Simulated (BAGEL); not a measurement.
# How long does B3LYP take for C4H2N?

C4H2N has 7 atoms, and is taken here with a charge of +1 and with spin multiplicity 1. A run at the B3LYP/def2-SVPD level (116 basis functions) finished in 9.9 s in BAGEL, on 1 thread of an Arm Neoverse V1. Every run below took under a minute.

Neighbour distances: C–N 1.15 Å, C–C 1.30 to 1.60 Å, C–H 1.08 Å. Single points, computed with BAGEL 1.2.2. Settings: def2-SVPD (116 functions); density fitting with qzvpp-jkfit. Each run used 1 thread of an Arm Neoverse V1.
- HF: 2.0 s; energy −206.37106 hartree, HOMO–LUMO gap 9.09 eV
- B3LYP: 9.9 s; energy −207.65805 hartree, HOMO–LUMO gap 2.27 eV
- PBE0: 10 s; energy −207.40400 hartree, HOMO–LUMO gap 2.66 eV

No ratio to HF is drawn for B3LYP or PBE0, because of a very short run.

The B3LYP run was launched with `BAGEL_NUM_THREADS=1 BAGEL input.json > input.out`.

Each time is the wall time of a single run on a shared host, where other jobs can slow it. The results hold for the settings shown, and need not be converged.
